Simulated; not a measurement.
# How long does HSE06 take for Ga47AlN48?

The system is a supercell of composition Ga47AlN48. A relaxation of the atoms at the HSE06 level (96 atoms, 1×1×1 shifted k mesh) took 40 s, on one NVIDIA GB200 GPU and 8 threads of an Arm Neoverse V2. Every run below took under a minute.

Starting cell: 96 atoms, edges of 9.548, 11.025 and 10.371 Å, angles of 90°, 11.37 Å³ per atom. Relaxation of the atoms, run with an electronic-structure code. Further output: populations and analysis of states. Settings: plane waves to 420 eV with PAW; a 1×1×1 shifted k mesh; no spin polarisation; symmetry off. HSE06 took 40 s on one NVIDIA GB200 GPU and 8 threads of an Arm Neoverse V2. Result: gap 4.36 eV.

Starting cell: 96 atoms, edges of 9.548, 11.025 and 10.371 Å, angles of 90°, 11.37 Å³ per atom. Its atoms' positions may differ from those above. Relaxation of the atoms, run with an electronic-structure code. Further output: populations. Settings: plane waves to 420 eV with PAW; a 1×1×1 shifted k mesh; no spin polarisation; symmetry off. PBEsol took 7.8 s on one NVIDIA GB300 GPU and 8 threads of an Arm Neoverse V2. Result: gap 3.02 eV.

The HSE06 run was launched with `dft run in.yaml --threads 8 --pin off --max-ram 118750MiB --runs-dir r --events-out ev --progress --plain --backend cuda --devices 0, --max-vram 170GiB`.

Each time is the wall time of a single run on a shared host, where other jobs can slow it. Other jobs may have used the GPU too. The times of the program are those of a development build of December 2026. Gaps lie between the cell's highest filled and lowest empty level on the k mesh. The results hold for the settings shown, and need not be converged.
